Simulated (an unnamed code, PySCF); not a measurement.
# What r²SCAN and CCSD(T) cost for C6H8NP

C6H8NP (SMILES Cc1ccpc(C)n1) has 16 atoms, and is taken here as neutral and with spin multiplicity 1. A run at the CCSD(T)/def2-SVP level (156 basis functions) finished in 40 s in the unnamed code, on 4 threads of an Arm Neoverse V2.

Neighbour distances: C–P 1.75 to 1.77 Å, C–N 1.33 to 1.34 Å, C–C 1.39 to 1.51 Å, C–H 1.10 Å. Single points, computed with the unnamed code. Hardware for each run: 4 threads of an Arm Neoverse V2.

| Method | Basis | Energy (hartree) | Correlation energy (hartree) | Wall time | Notes |
| --- | --- | --- | --- | --- | --- |
| MP2 | def2-TZVPP (371 functions) | −628.47107 | −1.32239 | 13 s | 12 frozen orbitals |
| CCSD(T) | def2-SVP (156 functions) | −627.90658 | −1.19038 | 40 s | 12 frozen orbitals |

No ratio is drawn from the two times, since the runs differ in settings.

Another geometry was used too. Neighbour distances: C–P 1.73 to 1.76 Å, C–N 1.31 to 1.33 Å, C–C 1.38 to 1.50 Å, C–H 1.08 to 1.09 Å. NMR calculation with field gradients, computed with PySCF 2.14.0 (with in-house routines). Settings: pcSseg-1 (183 functions); density fitting; PBE0. Result: mean C shielding 65.0 ppm, mean H shielding 27.30 ppm, HOMO–LUMO gap 5.23 eV.

Neighbour distances: C–P 1.73 to 1.76 Å, C–N 1.31 to 1.33 Å, C–C 1.38 to 1.50 Å, C–H 1.08 to 1.09 Å. Single point, computed with the unnamed code. Settings: def2-SVP (156 functions); no search from other starts. r²SCAN-D4 took 2.1 s on 4 threads of an Arm Neoverse V2. Result: energy −629.03852 hartree.

The CCSD(T)/def2-SVP run was launched with `dft run input.yaml --threads 4 --pin off --max-ram 7830MiB --events-out events.jsonl --progress --plain --runs-dir runs`.

Each time is the wall time of a single run on a shared host, where other jobs can slow it. The times of the unnamed code are those of a development build of December 2026. Unless noted, its times include a search for a lower state from other starts. The results hold for the settings shown, and need not be converged.
